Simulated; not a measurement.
# What PBE and CCSDT(Q) cost for CTa

CTa has 2 atoms, and is taken here with a charge of +1 and with spin multiplicity 3, which need not be its ground state. A run at the CCSDT(Q)/def2-TZVPP level (87 basis functions) took 39 s, on one NVIDIA H100 GPU and 2 threads of an AMD EPYC 7R13 (Zen 3). Every run below took under five minutes.

Neighbour distances: Ta–C 1.75 Å. Single points, run with an electronic-structure code. Settings: core potential.

| Method | Basis | Energy (hartree) | Correlation energy (hartree) | Wall time | Hardware | Notes |
| --- | --- | --- | --- | --- | --- | --- |
| BLYP | def2-QZVPP (138 functions) | −94.58197 | – | 31 s | 1 × NVIDIA H100 + 2 threads, AMD EPYC 7R13 (Zen 3) | unrestricted |
| PBE | def2-QZVPP (138 functions) | −94.57895 | – | 33 s | 1 × NVIDIA H100 + 2 threads, AMD EPYC 7R13 (Zen 3) | unrestricted |
| B97M-V | def2-QZVPP (138 functions) | −94.59215 | – | 38 s | 1 × NVIDIA H100 + 2 threads, AMD EPYC 7R13 (Zen 3) | unrestricted |
| r²SCAN | def2-QZVPP (138 functions) | −94.60008 | – | 14 s | 1 × NVIDIA H100 + 2 threads, AMD EPYC 7R13 (Zen 3) | unrestricted |
| HF | def2-QZVPP (138 functions) | −93.79646 | – | 32 s | 1 thread, AMD EPYC 7R13 (Zen 3) | unrestricted |
| B3LYP | def2-QZVPP (138 functions) | −94.61433 | – | 3.9 s | 1 × NVIDIA H100 + 2 threads, AMD EPYC 7R13 (Zen 3) | unrestricted |
| PBE0 | def2-QZVPP (138 functions) | −94.53245 | – | 3.9 s | 1 × NVIDIA H100 + 2 threads, AMD EPYC 7R13 (Zen 3) | unrestricted |
| ωB97M-V | def2-QZVPP (138 functions) | −94.48776 | – | 13 s | 1 × NVIDIA H100 + 2 threads, AMD EPYC 7R13 (Zen 3) | unrestricted |
| B2PLYP | def2-QZVPP (138 functions) | −94.39309 | – | 8.5 s | 1 × NVIDIA H100 + 2 threads, AMD EPYC 7R13 (Zen 3) | 5 frozen orbitals; unrestricted |
| RPA@PBE | def2-TZVPP (87 functions) | −94.17810 | −0.41430 | 23 s | 1 thread, AMD EPYC 7R13 (Zen 3) | 5 frozen orbitals; unrestricted |
| CCSD(T) | def2-QZVPP (138 functions) | −94.06284 | −0.27282 | 2.6 min | 1 × NVIDIA H100 + 2 threads, AMD EPYC 7R13 (Zen 3) | 5 frozen orbitals; unrestricted |
| CCSDT(Q) | def2-TZVPP (87 functions) | −94.05261 | −0.27328 | 39 s | 1 × NVIDIA H100 + 2 threads, AMD EPYC 7R13 (Zen 3) | 5 frozen orbitals; restricted open-shell |

No ratio to PBE/def2-QZVPP is drawn for the higher levels, because of different hardware or settings or searches for a lower state. Some correlated runs don't start from the lowest Hartree–Fock determinant. ⟨S²⟩ of the unrestricted determinant reaches 2.59, against 2.00 for a pure spin state. The T1 diagnostic reaches 0.100, so coupled cluster is less dependable here than usual.

The CCSDT(Q)/def2-TZVPP run was launched with `dft run in.yaml --threads 2 --pin off --events-out ev --progress --plain --max-ram 24576MiB --backend cuda --devices 0, --max-vram 18GiB`.

Times are wall-clock times, each measured once on a shared host, where other jobs can slow it. Other jobs may have used the GPU too. The times of the program are those of a development build of December 2026. Unless noted, its times include a search for a lower state from other starts. The results hold for the settings shown, and need not be converged.
